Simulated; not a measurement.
How long does CCSD(T) take for C2H5AlSi?

C2H5AlSi (SMILES [AlH2][CH]=C=[SiH2]) has 9 atoms, and is taken here as neutral and with spin multiplicity 1. A run at the CCSD(T)/def2-TZVPP level (216 basis functions) needed 58 s, on 2 threads of an Arm Neoverse V2.

Neighbour distances include: Si–C 1.70 Å, Al–C 1.95 Å, C–C 1.31 Å, Si–H 1.47 Å. Single points, computed with an electronic-structure code. Settings: def2-TZVPP (216 functions). Each run used 2 threads of an Arm Neoverse V2.

Method     Energy (hartree)  Correlation energy (hartree)  HOMO–LUMO gap (eV)  Wall time  Notes
PBE-D4     −610.68540        –                             –                   2.3 s
r²SCAN-D4  −610.97288        –                             –                   4.7 s
B3LYP-D4   −611.14005        –                             –                   2.9 s
PBE0-D4    −610.73976        –                             3.98                3.1 s
ωB97M-V    −610.99250        –                             –                   10 s
CCSD(T)    −610.01339        −0.58368                      –                   58 s       12 frozen orbitals

With matching settings and hardware, r²SCAN-D4 took about 2.1 times as long as PBE-D4, ωB97M-V about 4.4 times and CCSD(T) about 26 times.

The CCSD(T) run was launched with:
    dft run in.yaml --threads 2 --pin off --events-out ev --progress --plain --max-ram 4352MiB

Times are wall-clock times, each measured once on a host shared with other jobs, which makes it rough. The program was a development build of December 2026, and later builds may differ in speed. Unless noted, its times include a search for a lower state from other starts. The results hold for the settings shown, and need not be converged.
